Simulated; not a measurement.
What B97M-V and B3LYP5 cost for C2H8AlNSi

C2H8AlNSi has 13 atoms, and is taken here with a charge of +1 and with spin multiplicity 2. A run at the B3LYP5/aug-pcseg-2 level (422 basis functions) finished in 69 s, on 4 threads of an Arm Neoverse V2. Every run below took under five minutes.

Neighbour distances include: Al–Si 2.30 Å, Si–N 1.77 Å, Al–N 1.78 Å, C–N 1.44 Å. Single point with forces, computed with an electronic-structure code. Settings: x2c-TZVPPall (289 functions); unrestricted. B97M-V took 78 s on 4 threads of an Arm Neoverse V2. Result: energy −668.40860 hartree.

Another geometry was used too. Neighbour distances include: Al–Si 2.29 Å, Si–N 1.73 Å, Al–N 1.78 Å, C–N 1.39 Å. The geometry need not be a minimum. Single point with forces, computed with an electronic-structure code. Settings: aug-pcseg-2 (422 functions); unrestricted. B3LYP5 took 69 s on 4 threads of an Arm Neoverse V2. Result: energy −667.22092 hartree.

The B3LYP5/aug-pcseg-2 run was launched with:
    dft run in.yaml --threads 4 --pin off --events-out ev --progress --plain --max-ram 10444MiB

Each time is the wall time of a single run on a shared host, where other jobs can slow it. The times of the program are those of a development build of December 2026. Unless noted, its times include a search for a lower state from other starts. Results belong to these settings; their convergence is not shown here.
